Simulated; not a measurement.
Timings for ZnBGePH3: PBE0, CCSD(T) and more

ZnBGePH3 has 7 atoms, and is taken here with a charge of +1 and with spin multiplicity 1. A run at the CCSD(T)/def2-SVP level (110 basis functions) took 14 s, on 2 threads of an Intel Xeon at 2.7 GHz. Every run below took under a minute.

Neighbour distances include: Ge–P 2.25 Å, Zn–P 2.31 Å, B–Ge 2.44 Å, B–P 1.83 Å. Single points, computed with an electronic-structure code. Hardware for each run: 2 threads of an Intel Xeon at 2.7 GHz.

Method   Basis                       Energy (hartree)  Correlation energy (hartree)  HOMO–LUMO gap (eV)  Wall time  Notes
PBE0     def2-TZVPD (212 functions)  −4223.47980       –                             4.97                9.3 s      also forces
MP2      def2-TZVPP (227 functions)  −4221.40679       −1.30174                      –                   8.7 s      20 frozen orbitals
CCSD(T)  def2-SVP (110 functions)    −4220.25430       −0.80289                      –                   14 s       20 frozen orbitals

No ratio to PBE0/def2-TZVPD is drawn for MP2/def2-TZVPP or CCSD(T)/def2-SVP, since the runs differ in settings.

The CCSD(T)/def2-SVP run was launched with:
    dft run input.yaml --threads 2 --pin off --max-ram 4350MiB --events-out events.jsonl --progress --plain --runs-dir runs

Times are wall-clock times, each measured once on a shared host, where other jobs can slow it. The times of the program are those of a development build of December 2026. Unless noted, its times include a search for a lower state from other starts. Results belong to these settings; their convergence is not shown here.
